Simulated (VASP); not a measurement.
# Timings for C15N: PBE and r²SCAN

The system is a supercell of composition C15N. A run at the r²SCAN level (16 atoms, 3×3×3 k mesh) needed 5.6 min in VASP, with 1 MPI rank on an AMD EPYC (Zen 5).

Starting cell: 16 atoms, edges of 4.940, 4.940 and 6.790 Å, angles of 90°, 90° and 120°, 8.97 Å³ per atom. Relaxation of the atoms, computed with VASP 6.6.1. Settings: plane waves to 520 eV with PAW (C, N); a 3×3×2 k mesh; no spin polarisation. PBE took 2.7 min with 1 MPI rank on an AMD EPYC (Zen 5). Result: no gap.

Another structure of this composition: 16 atoms, edges of 7.933, 7.132 and 4.912 Å, angles of 80.1°, 62.3° and 37.6°, 8.74 Å³ per atom. Single point with forces, stress and fields on a grid, run with VASP 6.6.1. Settings: plane waves to 580 eV with PAW (C, N); a 3×3×3 k mesh; no spin polarisation. r²SCAN took 5.6 min with 1 MPI rank on an AMD EPYC (Zen 5). Result: no gap, pressure −2.9 GPa, largest force 0.568 eV/Å.

The forces show that the atoms are well away from equilibrium. The time of r²SCAN includes a first step with PBE, which took 82 s.

Each step of the r²SCAN run was launched with `mpirun -np 1 vasp_std > vasp.out`.

Each time is the wall time of a single run on a shared host, where other jobs can slow it. The 3×3×2 and 3×3×3 meshes are coarse, and a denser one would cost more. Results belong to these settings; their convergence is not shown here.
